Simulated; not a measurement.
BSiH3IF at 11 levels of theory: results, times and hardware

BSiH3IF has 7 atoms, and is taken here as neutral and with spin multiplicity 1. A run at the CCSD(T)/def2-TZVPP level (196 basis functions) needed 2.3 min, on 2 threads of an Arm Neoverse V1.

Neighbour distances include: Si–I 2.51 Å, B–I 2.62 Å, Si–F 1.59 Å, B–Si 1.94 Å. Single points, computed with an electronic-structure code. Settings: core potential. Each one ran with 2 threads of an Arm Neoverse V1.

Method     Basis                       Energy (hartree)  Correlation energy (hartree)  HOMO–LUMO gap (eV)  Dipole (D)  Wall time  Notes
LDA        def2-TZVPP (196 functions)  −711.31594        –                             4.29                –           1.5 s
revPBE-D4  def2-TZVPP (196 functions)  −713.78232        –                             4.43                –           2.4 s
B97M-V     def2-TZVPP (196 functions)  −713.71432        –                             4.90                –           13 s
r²SCAN-D4  def2-TZVPP (196 functions)  −713.86198        –                             4.92                1.01        6.5 s      also forces
BHLYP-D4   def2-TZVPP (196 functions)  −713.73973        –                             8.21                –           3.8 s
HSE06-D4   def2-TZVPP (196 functions)  −713.57792        –                             5.59                –           4.3 s
PBE0-D4    def2-TZVPP (196 functions)  −713.59231        –                             6.35                –           3.7 s
PBE-QIDH   def2-TZVPP (196 functions)  −713.33371        –                             –                   –           7.5 s      11 frozen orbitals
MP2        def2-QZVPP (356 functions)  −712.79633        −1.18728                      –                   –           20 s       11 frozen orbitals
RPA@PBE    def2-TZVPP (196 functions)  −712.95226        −1.41219                      –                   –           7.0 s      11 frozen orbitals
CCSD(T)    def2-TZVPP (196 functions)  −712.59092        −0.99821                      –                   –           2.3 min    11 frozen orbitals

On like hardware and at like settings, PBE-QIDH/def2-TZVPP took about 5.0 times as long as LDA/def2-TZVPP, RPA@PBE/def2-TZVPP about 4.7 times and CCSD(T)/def2-TZVPP about 91 times. No ratio to LDA/def2-TZVPP is drawn for r²SCAN-D4/def2-TZVPP or MP2/def2-QZVPP, since the runs differ in settings.

The CCSD(T)/def2-TZVPP run was launched with:
    dft run in.yaml --threads 2 --pin off --events-out ev --progress --plain --max-ram 4352MiB

Each time is the wall time of a single run on a shared host, where other jobs can slow it. The program was a development build of December 2026, and later builds may differ in speed. Unless noted, its times include a search for a lower state from other starts. The results hold for the settings shown, and need not be converged.
